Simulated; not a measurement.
# Timings for Mg3Al3: PBE, CCSD(T) and more

Mg3Al3 has 6 atoms, and is taken here with a charge of +1 and with spin multiplicity 1. A run at the CCSD(T)/def2-TZVPP level (222 basis functions) took 3.8 min, on 4 threads of an Intel Xeon at 2.5 GHz, building on an earlier run.

Neighbour distances: Al–Al 2.59 to 2.61 Å, Mg–Al 2.66 to 2.79 Å. Single points, computed with an electronic-structure code. Settings: no search from other starts. Each one ran with 4 threads of an Intel Xeon at 2.5 GHz.

| Method | Basis | Energy (hartree) | Correlation energy (hartree) | HOMO–LUMO gap (eV) | Wall time | Notes |
| --- | --- | --- | --- | --- | --- | --- |
| PBE-D4 | def2-TZVP (207 functions) | −1326.57865 | – | 0.89 | 6.5 s | started from an earlier run; also forces |
| r²SCAN-D4 | def2-TZVP (207 functions) | −1327.15914 | – | 1.07 | 10 s | started from an earlier run |
| HF | STO-3G (54 functions) | −1307.87878 | – | 4.62 | 1.2 s |  |
| B3LYP-D4 | def2-TZVP (207 functions) | −1327.43762 | – | 1.64 | 9.5 s | started from an earlier run |
| HSE06-D4 | def2-TZVP (207 functions) | −1326.64688 | – | 1.29 | 9.0 s | started from an earlier run |
| PBE0-D4 | def2-TZVP (207 functions) | −1326.67705 | – | 1.97 | 12 s | started from an earlier run |
| MP2 | def2-TZVP (207 functions) | −1325.16508 | −0.84204 | – | 14 s | 18 frozen orbitals; started from an earlier run |
| CCSD(T) | def2-TZVPP (222 functions) | −1325.22647 | −0.90332 | – | 3.8 min | 18 frozen orbitals; started from an earlier run |

No ratio to PBE-D4/def2-TZVP is drawn for the higher levels, since the runs differ in settings.

The CCSD(T)/def2-TZVPP run was launched with `dft run in.yaml --threads 4 --pin off --events-out ev --progress --plain --max-ram 4787MiB`.

Times are wall-clock times, each measured once on a host shared with other jobs, which makes it rough. The times of the program are those of a development build of December 2026. Results belong to these settings; their convergence is not shown here.
